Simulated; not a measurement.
# The cost of calculations on Ag16InGa15S32

The system is a periodic cell of composition Ag16InGa15S32. A run at the HSE06 level (64 atoms, 1×1×1 k mesh) took 24 s, on one NVIDIA GB200 GPU and 8 threads of an Arm Neoverse V2. Every run below took under a minute.

Cell: 64 atoms, edges of 11.321, 11.322 and 10.551 Å, angles of 90°, 21.13 Å³ per atom. Single points with forces, populations and analysis of states, run with an electronic-structure code. Settings: a 1×1×1 k mesh; no spin polarisation. Hardware for each run: one NVIDIA GB200 GPU and 8 threads of an Arm Neoverse V2.

| Method | Basis | Gap (eV) | Largest force (eV/Å) | Wall time |
| --- | --- | --- | --- | --- |
| r²SCAN | PAW, 500 eV | 1.45 | 0.480 | 4.5 s |
| HSE06 | PAW, 420 eV | 2.15 | 0.516 | 24 s |

No ratio is drawn from the two times, since the runs differ in settings.

The HSE06 run was launched with `dft run in.yaml --threads 8 --pin off --max-ram 118750MiB --runs-dir r --events-out ev --progress --plain --backend cuda --devices 0, --max-vram 170GiB`.

Times are wall-clock times, each measured once on a shared host, where other jobs can slow it. Other jobs may have used the GPU too. The program was a development build of December 2026, and later builds may differ in speed. Gaps are read on the k mesh, which can miss the band edges. The results hold for the settings shown, and need not be converged.
